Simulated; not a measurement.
# GeS4: results and run times by method

GeS4 has 5 atoms, and is taken here as neutral and with spin multiplicity 1. A run at the CCSD(T)/def2-TZVPP level (216 basis functions) finished in 1.8 min, on 4 threads of an Arm Neoverse V2, building on an earlier run.

Neighbour distances: Ge–S 2.04 to 2.41 Å, S–S 1.95 to 2.60 Å. Single points, computed with an electronic-structure code. Settings: no search from other starts; started from an earlier run. Hardware for each run: 4 threads of an Arm Neoverse V2.

| Method | Basis | Energy (hartree) | Correlation energy (hartree) | HOMO–LUMO gap (eV) | Dipole (D) | Wall time | Notes |
| --- | --- | --- | --- | --- | --- | --- | --- |
| PBE-D4 | def2-TZVP (196 functions) | −3668.89203 | – | 0.97 | 1.28 | 2.1 s | also forces |
| revPBE-D4 | def2-TZVP (196 functions) | −3669.44222 | – | 0.98 | – | 1.6 s |  |
| r²SCAN-D4 | def2-TZVP (196 functions) | −3669.74378 | – | 1.13 | – | 4.7 s |  |
| PBE0-D4 | def2-TZVP (196 functions) | −3669.03968 | – | 2.63 | – | 3.7 s |  |
| B2PLYP | def2-TZVP (196 functions) | −3668.97655 | – | – | – | 5.5 s | 29 frozen orbitals |
| CCSD(T) | def2-TZVPP (216 functions) | −3666.55182 | −1.03818 | – | – | 1.8 min | 29 frozen orbitals |

No ratio to PBE-D4/def2-TZVP is drawn for the higher levels, since the runs differ in settings.

The CCSD(T)/def2-TZVPP run was launched with `dft run in.yaml --threads 4 --pin off --events-out ev --progress --plain --max-ram 4787MiB`.

Each time is the wall time of a single run on a host shared with other jobs, which makes it rough. The program was a development build of December 2026, and later builds may differ in speed. The results hold for the settings shown, and need not be converged.
